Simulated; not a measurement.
# How long does r²SCAN take for Na32SiH32?

The system is a supercell of composition Na32SiH32 with a charge of −1 per cell. A run at the r²SCAN level (65 atoms, 1×1×1 shifted k mesh) finished in 10 s, on one NVIDIA GB200 GPU and 8 threads of an Arm Neoverse V2. Every run below took under five minutes.

Cell: 65 atoms, edges of 9.586 Å, angles of 90°, 13.55 Å³ per atom. Single point with forces, populations and analysis of states, computed with an electronic-structure code. Settings: plane waves to 500 eV with PAW; a 1×1×1 shifted k mesh; spin-polarised; symmetry off; total moment held. r²SCAN took 10 s on one NVIDIA GB200 GPU and 8 threads of an Arm Neoverse V2. Result: gap 1.17 eV, largest force 0.126 eV/Å, net moment 1.00 μB.

Starting cell: 65 atoms, edges of 9.586 Å, angles of 90°, 13.55 Å³ per atom. Its atoms' positions may differ from those above. Relaxation of the atoms, run with an electronic-structure code. Further output: populations. Settings: plane waves to 420 eV with PAW; a 1×1×1 shifted k mesh; spin-polarised; symmetry off. PBEsol took 2.7 min on 7 threads of an Arm Neoverse V2. Result: gap 0.37 eV, net moment 1.00 μB.

The r²SCAN run was launched with `dft run in.yaml --threads 8 --pin off --max-ram 118750MiB --runs-dir r --events-out ev --progress --plain --backend cuda --devices 0, --max-vram 170GiB`.

Each time is the wall time of a single run on a host shared with other jobs, which makes it rough. Other jobs may have used the GPU too. The times of the program are those of a development build of December 2026. With spin, its times can include a search for a lower state. Gaps lie between the cell's highest filled and lowest empty level on the k mesh. The results hold for the settings shown, and need not be converged.
